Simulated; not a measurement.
Timings for AlHO2: PBE, HSE06 and more

The system is a crystal of composition AlHO2. A run at the HSE06 level (8 atoms, 6×4×4 k mesh) needed 90 s, on 4 threads of an Arm Neoverse N1. Every run below took under five minutes.

Cell: 8 atoms, space group Pmmn, edges of 2.878, 3.719 and 5.941 Å, angles of 90°, 7.95 Å³ per atom. Single points with forces, stress and bands on a path, computed with an electronic-structure code. Settings: no spin polarisation. Each run used 4 threads of an Arm Neoverse N1.

Method  Basis        k mesh  Gap (eV)  Pressure (GPa)  Largest force (eV/Å)  Wall time
PBE     PAW, 420 eV  8×8×4   5.18      7.2             0.328                 5.0 s
r²SCAN  PAW, 500 eV  8×8×4   5.93      1.0             0.076                 10 s
HSE06   PAW, 420 eV  6×4×4   6.99      0.5             0.242                 90 s
PBE0    PAW, 420 eV  6×4×4   7.74      0.5             0.235                 86 s

No ratio to PBE is drawn for r²SCAN, HSE06 or PBE0, since the runs differ in settings.

Starting cell: 8 atoms, edges of 2.897, 3.750 and 5.963 Å, angles of 90°, 90.4° and 90°, 8.10 Å³ per atom. Relaxation of cell and atoms, run with an electronic-structure code. Further output: fields on a grid. Settings: plane waves to 500 eV with PAW; an 8×6×4 k mesh; no spin polarisation. r²SCAN+rVV10 took 61 s on 4 threads of an Arm Neoverse N1. Result: relaxed volume 7.95 Å³/atom, gap 5.86 eV.

The HSE06 run was launched with:
    dft run input.yaml --threads 4 --pin off --max-ram 5529MiB --backend cpu --events-out ev --progress --plain --runs-dir out

Times are wall-clock times, each measured once on a shared host, where other jobs can slow it. The program was a development build of December 2026, and later builds may differ in speed. Gaps are read on the k mesh, which can miss the band edges. Results belong to these settings; their convergence is not shown here.
